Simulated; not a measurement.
# Timings for HgTeO3: PBE, HSE06 and more

The system is a periodic cell of composition HgTeO3. A run at the HSE06 level (5 atoms, 4×4×4 k mesh) needed 27 min, on 1 thread of an Arm Neoverse N1.

Cell: 5 atoms, space group P1, edges of 4.624, 5.009 and 5.084 Å, angles of 110.9°, 100° and 97.9°, 21.15 Å³ per atom. Single points, computed with an electronic-structure code. Settings: no spin polarisation. Hardware for each run: 1 thread of an Arm Neoverse N1.

| Method | Basis | k mesh | Gap (eV) | Pressure (GPa) | Largest force (eV/Å) | Wall time | Notes |
| --- | --- | --- | --- | --- | --- | --- | --- |
| PBE | PAW, 420 eV | 6×6×6 | 2.57 | – | – | 67 s | started from an earlier run; also analysis of states |
| r²SCAN | PAW, 500 eV | 6×6×6 | 2.86 | −3.3 | 0.756 | 2.8 min | also forces and stress |
| HSE06 | PAW, 420 eV | 4×4×4 | 3.75 | −4.0 | 1.348 | 27 min | also forces, stress, bands on a path, DOS, populations and fields on a grid |

No ratio to PBE is drawn for r²SCAN or HSE06, since the runs differ in settings. The forces show that the atoms are well away from equilibrium.

The HSE06 run was launched with `dft run input.yaml --threads 1 --pin off --max-ram 2560MiB --backend cpu --events-out ev --progress --plain --runs-dir out`.

Each time is the wall time of a single run on a shared host, where other jobs can slow it. The program was a development build of December 2026, and later builds may differ in speed. Gaps are read on the k mesh, which can miss the band edges. Results belong to these settings; their convergence is not shown here.
